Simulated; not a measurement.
# Timings for CH9GeSSi: HF and r²SCAN

CH9GeSSi has 13 atoms, and is taken here with a charge of +1 and with spin multiplicity 1. A run at the r²SCAN-D4/def2-SVP level (127 basis functions) took 2.4 s, on 2 threads of an Intel Xeon Platinum 8259CL (Cascade Lake). Every run below took under ten seconds.

Neighbour distances include: Si–S 2.33 Å, C–S 1.82 Å, Ge–H 1.65 to 1.68 Å, S–H 1.34 Å. No bond of normal length joins CH7SSi and GeH2, which come within 2.53 Å. Single points, run with an electronic-structure code. Hardware for each run: 2 threads of an Intel Xeon Platinum 8259CL (Cascade Lake).

| Method | Basis | Energy (hartree) | HOMO–LUMO gap (eV) | Wall time | Notes |
| --- | --- | --- | --- | --- | --- |
| r²SCAN-D4 | def2-SVP (127 functions) | −2807.27348 | 2.76 | 2.4 s | no search from other starts |
| HF | STO-3G (50 functions) | −2772.90871 | – | 0.46 s |  |

No cost ratio is given, since the runs differ in settings.

The r²SCAN-D4/def2-SVP run was launched with `dft run input.yaml --threads 2 --pin off --max-ram 4350MiB --events-out events.jsonl --progress --plain --runs-dir runs`.

Each time is the wall time of a single run on a shared host, where other jobs can slow it. The times of the program are those of a development build of December 2026. Unless noted, its times include a search for a lower state from other starts. Results belong to these settings; their convergence is not shown here.
